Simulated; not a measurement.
# C2H11BSi2 at 2 levels of theory: results, times and hardware

C2H11BSi2 (SMILES CB[SiH2][SiH2]C) has 16 atoms, and is taken here as neutral and with spin multiplicity 1. A geometry optimisation at the PBE0-D4/def2-SVP level (133 basis functions) took 86 s, on 2 threads of an Arm Neoverse V2. Every run below took under five minutes.

Neighbour distances at the start include: Si–Si 2.16 Å, Si–C 1.89 Å, B–Si 1.94 Å, B–C 1.56 Å. Geometry optimisations, run with an electronic-structure code.

| Method | Basis | Energy (hartree) | Dipole (D) | Wall time | Hardware | Notes |
| --- | --- | --- | --- | --- | --- | --- |
| PBE-D4 | STO-3G (44 functions) | −678.23105 | 0.34 | 2.3 min | 1 thread, Arm Neoverse V1 | unrestricted |
| PBE0-D4 | def2-SVP (133 functions) | −686.01518 | 1.20 | 86 s | 2 threads, Arm Neoverse V2 |  |

No cost ratio is given, since the runs differ in hardware and settings.

The PBE0-D4/def2-SVP run was launched with `dft run input.yaml --threads 2 --pin off --max-ram 3072MiB --backend cpu --events-out ev --progress --plain --runs-dir out`.

Times are wall-clock times, each measured once on a host shared with other jobs, which makes it rough. The program was a development build of December 2026, and later builds may differ in speed. Unless noted, its times include a search for a lower state from other starts. Results belong to these settings; their convergence is not shown here.
